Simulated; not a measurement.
# NaDyTe2: results and run times by method

The system is a periodic cell of composition NaDyTe2. A run at the r²SCAN level (4 atoms, 5×5×5 k mesh) finished in 47 s, on 4 threads of an Arm Neoverse N1.

Cell: 4 atoms, edges of 7.971, 7.977 and 7.977 Å, angles of 32.2°, 32.3° and 32.3°, 32.11 Å³ per atom. Single point with forces, stress and populations, computed with an electronic-structure code. Settings: plane waves to 420 eV with PAW; a 4×4×4 k mesh; spin-polarised. PBE+U (U = 6 eV on Dy) took 33 s on 2 threads of an Arm Neoverse V2. Result: gap 0.43 eV, pressure 0.1 GPa, net moment 5.00 μB.

Another cell: 4 atoms, space group R-3m, edges of 8.426 Å, angles of 30.4°, 34.02 Å³ per atom. Single point with forces, stress and populations, computed with an electronic-structure code. Settings: plane waves to 500 eV with PAW; a 5×5×5 k mesh; spin-polarised. r²SCAN took 47 s on 4 threads of an Arm Neoverse N1. Result: no gap, pressure 1.3 GPa, net moment 4.86 μB.

The r²SCAN run was launched with `dft run input.yaml --threads 4 --pin off --max-ram 6144MiB --backend cpu --events-out ev --progress --plain --runs-dir out`.

Times are wall-clock times, each measured once on a shared host, where other jobs can slow it. The times of the program are those of a development build of December 2026. Gaps are read on the k mesh, which can miss the band edges. Some runs may not have reached the lowest state. Results belong to these settings; their convergence is not shown here.
